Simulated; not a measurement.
# What PBE and r²SCAN cost for K3NiO2

The system is a periodic cell of composition K3NiO2. A run at the r²SCAN level (24 atoms, 5×5×2 k mesh) finished in 46 s, on 6 threads of an Intel Xeon Platinum 8375C (Ice Lake). Every run below took under five minutes.

Cell: 24 atoms, space group P4_12_12, edges of 6.036, 6.036 and 14.059 Å, angles of 90°, 21.34 Å³ per atom. Single points with forces and stress, computed with an electronic-structure code.
- PBE (plane waves to 420 eV with PAW; 4×4×2 mesh; spin-polarised; also populations): 3.4 min on 4 threads of an Intel Xeon at 2.5 GHz (Skylake/Cascade Lake); no gap, pressure 0.9 GPa, largest force 0.112 eV/Å, net moment 4.00 μB
- r²SCAN (plane waves to 500 eV with PAW (an earlier set); 5×5×2 mesh; no spin polarisation; also fields on a grid): 46 s on 6 threads of an Intel Xeon Platinum 8375C (Ice Lake); no gap, pressure −1.0 GPa, largest force 0.229 eV/Å

No ratio is drawn from the two times, since the runs differ in hardware and settings.

The r²SCAN run was launched with `dft run input.yaml --threads 6 --pin off --max-ram 14336MiB --backend cpu --events-out ev --progress --plain --runs-dir out`.

Each time is the wall time of a single run on a host shared with other jobs, which makes it rough. The program was a development build of December 2026, and later builds may differ in speed. With spin, its times can include a search for a lower state. The results hold for the settings shown, and need not be converged.
